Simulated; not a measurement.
# How long does B3LYP take for WH3ClF2?

WH3ClF2 has 7 atoms, and is taken here as neutral and with spin multiplicity 1. A geometry optimisation at the B3LYP-D4/def2-SVP level (93 basis functions) finished in 31 s, on 2 threads of an Arm Neoverse V1.

Neighbour distances at the start: W–Cl 2.24 Å, W–F 1.83 Å, W–H 1.68 to 1.69 Å, F–H 0.93 Å. No bond of normal length joins WH2ClF and HF, which come within 1.85 Å. Geometry optimisation, computed with an electronic-structure code. Settings: def2-SVP (93 functions); core potential. B3LYP-D4 took 31 s on 2 threads of an Arm Neoverse V1. Result: energy −728.54541 hartree, dipole 1.14 D.

Neighbour distances at the start: W–Cl 2.24 Å, W–F 1.83 Å, W–H 1.68 to 1.69 Å, F–H 0.93 Å. No bond of normal length joins WH2ClF and HF, which come within 2.92 Å. Geometry optimisation, computed with an electronic-structure code. Settings: def2-SVP (93 functions); core potential. PBE took 21 s on 2 threads of an Arm Neoverse V1. Result: energy −728.16116 hartree, dipole 0.84 D.

The B3LYP-D4 run was launched with `dft run input.yaml --threads 2 --pin off --max-ram 3072MiB --backend cpu --events-out ev --progress --plain --runs-dir out`.

Each time is the wall time of a single run on a host shared with other jobs, which makes it rough. The program was a development build of December 2026, and later builds may differ in speed. Unless noted, its times include a search for a lower state from other starts. The results hold for the settings shown, and need not be converged.
